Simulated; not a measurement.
# Timings for MgIn31O47: PBEsol and HSE06

The system is a supercell of composition MgIn31O47 with a charge of +2 per cell. A run at the HSE06 level (79 atoms, 1×1×1 shifted k mesh) finished in 66 s, on one NVIDIA GB200 GPU and 8 threads of an Arm Neoverse V2.

Cell: 79 atoms, edges of 10.161 Å, angles of 90°, 13.28 Å³ per atom. Single point with forces, populations and analysis of states, run with an electronic-structure code. Settings: plane waves to 420 eV with PAW; a 1×1×1 shifted k mesh; spin-polarised; symmetry off. HSE06 took 66 s on one NVIDIA GB200 GPU and 8 threads of an Arm Neoverse V2. Result: gap 0.34 eV, largest force 0.434 eV/Å, net moment 1.00 μB.

At one k point in this cell, the results of HSE06 may be off.

Starting cell: 79 atoms, edges of 10.161 Å, angles of 90°, 13.28 Å³ per atom. Its atoms' positions may differ from those above. Relaxation of the atoms, run with an electronic-structure code. Further output: populations. Settings: plane waves to 420 eV with PAW; a 1×1×1 shifted k mesh; spin-polarised; symmetry off. PBEsol took 8.8 s on one NVIDIA GB200 GPU and 8 threads of an Arm Neoverse V2. Result: gap 0.03 eV, net moment 0.99 μB.

The HSE06 run was launched with `dft run in.yaml --threads 8 --pin off --max-ram 118750MiB --runs-dir r --events-out ev --progress --plain --backend cuda --devices 0, --max-vram 170GiB`.

Times are wall-clock times, each measured once on a shared host, where other jobs can slow it. Other jobs may have used the GPU too. The program was a development build of December 2026, and later builds may differ in speed. With spin, its times can include a search for a lower state. Gaps lie between the cell's highest filled and lowest empty level on the k mesh. The results hold for the settings shown, and need not be converged.
